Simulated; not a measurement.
# Timings for C2H8SSi: PBE, CCSD(T) and more

C2H8SSi has 12 atoms, and is taken here as neutral and with spin multiplicity 1. A run at the CCSD(T)/def2-TZVPP level (258 basis functions) took 1.8 min, on 4 threads of an Arm Neoverse V1. Every run below took under five minutes.

Neighbour distances include: Si–S 2.15 Å, Si–C 1.86 to 1.87 Å, S–H 1.34 Å, Si–H 1.49 Å. The geometry need not be a minimum. Single points, run with an electronic-structure code. Each run used 4 threads of an Arm Neoverse V1.

| Method | Basis | Energy (hartree) | Correlation energy (hartree) | HOMO–LUMO gap (eV) | Wall time | Notes |
| --- | --- | --- | --- | --- | --- | --- |
| LDA | def2-TZVPP (258 functions) | −765.49573 | – | – | 1.2 s |  |
| PBE-D4 | def2-TZVPP (258 functions) | −768.38315 | – | – | 1.9 s |  |
| B97M-V | def2-TZVPP (258 functions) | −768.64903 | – | – | 8.0 s |  |
| r²SCAN-D4 | def2-TZVPP (258 functions) | −768.71678 | – | – | 3.7 s |  |
| HF | STO-3G (36 functions) | −758.30409 | – | – | 0.10 s |  |
| B3LYP-D4 | def2-TZVPP (258 functions) | −768.88146 | – | – | 2.6 s |  |
| PBE0-D4 | def2-TZVPP (258 functions) | −768.46442 | – | 7.67 | 2.9 s |  |
| ωB97M-V | def2-TZVPP (258 functions) | −768.71807 | – | – | 8.0 s |  |
| B2PLYP | def2-TZVPP (258 functions) | −768.48870 | – | – | 5.5 s | 12 frozen orbitals |
| MP2 | def2-QZVPP (494 functions) | −767.70410 | −0.71252 | – | 23 s | 12 frozen orbitals |
| RPA@PBE | def2-TZVPP (258 functions) | −768.08653 | −1.16593 | – | 4.6 s | 12 frozen orbitals |
| CCSD(T) | def2-TZVPP (258 functions) | −767.72009 | −0.75276 | – | 1.8 min | 12 frozen orbitals |

With matching settings and hardware, B2PLYP/def2-TZVPP took about 2.8 times as long as PBE-D4/def2-TZVPP, RPA@PBE/def2-TZVPP about 2.4 times and CCSD(T)/def2-TZVPP about 54 times. No ratio to PBE-D4/def2-TZVPP is drawn for MP2/def2-QZVPP, since the runs differ in settings.

The CCSD(T)/def2-TZVPP run was launched with `dft run in.yaml --threads 4 --pin off --events-out ev --progress --plain --max-ram 9574MiB`.

Each time is the wall time of a single run on a host shared with other jobs, which makes it rough. The times of the program are those of a development build of December 2026. Unless noted, its times include a search for a lower state from other starts. Results belong to these settings; their convergence is not shown here.
